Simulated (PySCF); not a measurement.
# How long does LC-ωPBE take for C6H9ClO?

C6H9ClO (SMILES CC(=O)C=CC(C)Cl) has 17 atoms, and is taken here as neutral and with spin multiplicity 1. An NMR calculation at the LC-ωPBE/pcSseg-1 level (188 basis functions) needed 42 s in PySCF, on 1 thread of an AMD EPYC 9R14 (Zen 4).

Neighbour distances: C–Cl 1.81 Å, C–O 1.22 Å, C–C 1.34 to 1.52 Å, C–H 1.09 to 1.10 Å. NMR calculations, run with PySCF 2.14.0 (with in-house routines). Settings: pcSseg-1 (188 functions); density fitting. Each one ran with 1 thread of an AMD EPYC 9R14 (Zen 4).
- LC-ωPBE: 42 s; mean C shielding 85.1 ppm, mean H shielding 28.11 ppm, HOMO–LUMO gap 10.65 eV
- WP04 (continuum solvent, chloroform; also field gradients): 20 s; mean C shielding 68.3 ppm, mean H shielding 28.27 ppm, HOMO–LUMO gap 4.62 eV

No cost ratio is given, since the runs differ in settings.

Each time is the wall time of a single run on a shared host, where other jobs can slow it. Results belong to these settings; their convergence is not shown here.
